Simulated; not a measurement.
# Timings for Zr2N: PBE, r²SCAN and more

The system is a crystal of composition Zr2N. A relaxation of cell and atoms at the r²SCAN level (6 atoms, 8×8×10 k mesh) needed 3.2 min, on 1 thread of an Arm Neoverse V2. Every run below took under five minutes.

Starting cell: 6 atoms, space group P4_2/mnm, edges of 5.413, 5.413 and 3.308 Å, angles of 90°, 16.15 Å³ per atom. Relaxations of cell and atoms, run with an electronic-structure code. Settings: an 8×8×10 k mesh; no spin polarisation. Hardware for each run: 1 thread of an Arm Neoverse V2.

| Method | Basis | Relaxed volume (Å³/atom) | Gap (eV) | Wall time |
| --- | --- | --- | --- | --- |
| LDA | PAW, 420 eV | 15.41 | none | 2.0 min |
| PBE | PAW, 420 eV | 16.19 | none | 72 s |
| r²SCAN | PAW, 500 eV | 16.14 | none | 3.2 min |

No ratio to PBE is drawn for r²SCAN, since the runs differ in settings.

The r²SCAN run was launched with `dft run input.yaml --threads 1 --pin off --max-ram 2560MiB --backend cpu --events-out ev --progress --plain --runs-dir out`.

Each time is the wall time of a single run on a shared host, where other jobs can slow it. The times of the program are those of a development build of December 2026. The results hold for the settings shown, and need not be converged.
